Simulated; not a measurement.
# What HF and r²SCAN cost for C3H6

C3H6 (SMILES [CH]CC) has 9 atoms, and is taken here as neutral and with spin multiplicity 1. A run at the r²SCAN-D4/def2-SVP level (72 basis functions) finished in 0.80 s, on 1 thread of an Intel Xeon 6975P-C (Granite Rapids). Every run below took under ten seconds.

Neighbour distances: C–C 1.45 to 1.52 Å, C–H 1.09 to 1.11 Å. Single points, computed with an electronic-structure code. Hardware for each run: 1 thread of an Intel Xeon 6975P-C (Granite Rapids).
- r²SCAN-D4 (def2-SVP, 72 functions; no search from other starts): 0.80 s; energy −117.60732 hartree
- HF (STO-3G, 21 functions): 0.08 s; energy −115.54030 hartree

No cost ratio is given, since the runs differ in settings.

The r²SCAN-D4/def2-SVP run was launched with `dft run input.yaml --threads 1 --pin off --max-ram 2610MiB --events-out events.jsonl --progress --plain --runs-dir runs`.

Times are wall-clock times, each measured once on a host shared with other jobs, which makes it rough. The times of the program are those of a development build of December 2026. Unless noted, its times include a search for a lower state from other starts. Results belong to these settings; their convergence is not shown here.
